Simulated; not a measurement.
What PBE and CCSD(T) cost for C2H6BNS

C2H6BNS (SMILES CNBC=S) has 11 atoms, and is taken here as neutral and with spin multiplicity 1. A run at the CCSD(T)/def2-TZVPP level (250 basis functions) finished in 2.0 min, on 4 threads of an Arm Neoverse V1. Every run below took under five minutes.

Neighbour distances include: C–S 1.62 Å, C–N 1.45 Å, B–N 1.38 Å, B–C 1.56 Å. Single points, computed with an electronic-structure code. Hardware for each run: 4 threads of an Arm Neoverse V1.

Method     Basis                       Energy (hartree)  Correlation energy (hartree)  HOMO–LUMO gap (eV)  Dipole (D)  Wall time  Notes
PBE-D4     def2-TZVPP (250 functions)  −557.31698        –                             1.67                3.02        2.5 s      also forces
r²SCAN-D4  def2-TZVPP (250 functions)  −557.57268        –                             1.97                3.08        4.6 s      also forces
PBE0-D4    def2-TZVPP (250 functions)  −557.36618        –                             3.82                –           2.7 s
ωB97M-V    def2-TZVPP (250 functions)  −557.60056        –                             8.19                2.90        11 s       also forces
ωB97X-V    def2-TZVPP (250 functions)  −557.58873        –                             8.41                –           7.5 s
B2PLYP     def2-TZVPP (250 functions)  −557.42927        –                             –                   –           6.0 s      9 frozen orbitals
MP2        def2-QZVPP (478 functions)  −556.86396        −0.87015                      –                   –           25 s       9 frozen orbitals
CCSD(T)    def2-TZVPP (250 functions)  −556.87549        −0.90035                      –                   –           2.0 min    9 frozen orbitals

At the same numerical settings on the same kind of machine, r²SCAN-D4/def2-TZVPP took about 1.9 times as long as PBE-D4/def2-TZVPP, and ωB97M-V/def2-TZVPP about 4.5 times. No ratio to PBE-D4/def2-TZVPP is drawn for the other higher levels, since the runs differ in settings.

The CCSD(T)/def2-TZVPP run was launched with:
    dft run in.yaml --threads 4 --pin off --events-out ev --progress --plain --max-ram 10444MiB

Times are wall-clock times, each measured once on a host shared with other jobs, which makes it rough. The program was a development build of December 2026, and later builds may differ in speed. Unless noted, its times include a search for a lower state from other starts. Results belong to these settings; their convergence is not shown here.
